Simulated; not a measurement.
The cost of calculations on C2H6F2Si

C2H6F2Si (SMILES C[SiH2]C(F)F) has 11 atoms, and is taken here as neutral and with spin multiplicity 1. A run at the CCSD(T)/def2-TZVPP level (250 basis functions) needed 82 s, on 4 threads of an Intel Xeon at 2.6 GHz. Every run below took under five minutes.

Neighbour distances: Si–C 1.86 to 1.92 Å, C–F 1.37 Å, Si–H 1.48 to 1.49 Å, C–H 1.09 to 1.10 Å. Single points, computed with an electronic-structure code. Each one ran with 4 threads of an Intel Xeon at 2.6 GHz.

Method     Basis                       Energy (hartree)  Correlation energy (hartree)  HOMO–LUMO gap (eV)  Dipole (D)  Wall time  Notes
PBE-D4     def2-TZVPP (250 functions)  −568.68342        –                             6.55                2.35        2.0 s      also forces
r²SCAN-D4  def2-TZVPP (250 functions)  −568.97210        –                             7.37                2.46        3.2 s      also forces
PBE0-D4    def2-TZVPP (250 functions)  −568.72331        –                             8.94                –           2.1 s
ωB97M-V    def2-TZVPP (250 functions)  −569.01131        –                             12.79               2.53        7.5 s      also forces
ωB97X-V    def2-TZVPP (250 functions)  −568.99505        –                             13.30               –           5.5 s
B2PLYP     def2-TZVPP (250 functions)  −568.82530        –                             –                   –           4.1 s      9 frozen orbitals
MP2        def2-QZVPP (478 functions)  −568.23499        −1.04638                      –                   –           16 s       9 frozen orbitals
CCSD(T)    def2-TZVPP (250 functions)  −568.20750        −1.04028                      –                   –           82 s       9 frozen orbitals

On like hardware and at like settings, r²SCAN-D4/def2-TZVPP took about 1.6 times as long as PBE-D4/def2-TZVPP, and ωB97M-V/def2-TZVPP about 3.8 times. No ratio to PBE-D4/def2-TZVPP is drawn for the other higher levels, since the runs differ in settings.

The CCSD(T)/def2-TZVPP run was launched with:
    dft run in.yaml --threads 4 --pin off --events-out ev --progress --plain --max-ram 10444MiB

Times are wall-clock times, each measured once on a shared host, where other jobs can slow it. The times of the program are those of a development build of December 2026. Unless noted, its times include a search for a lower state from other starts. The results hold for the settings shown, and need not be converged.
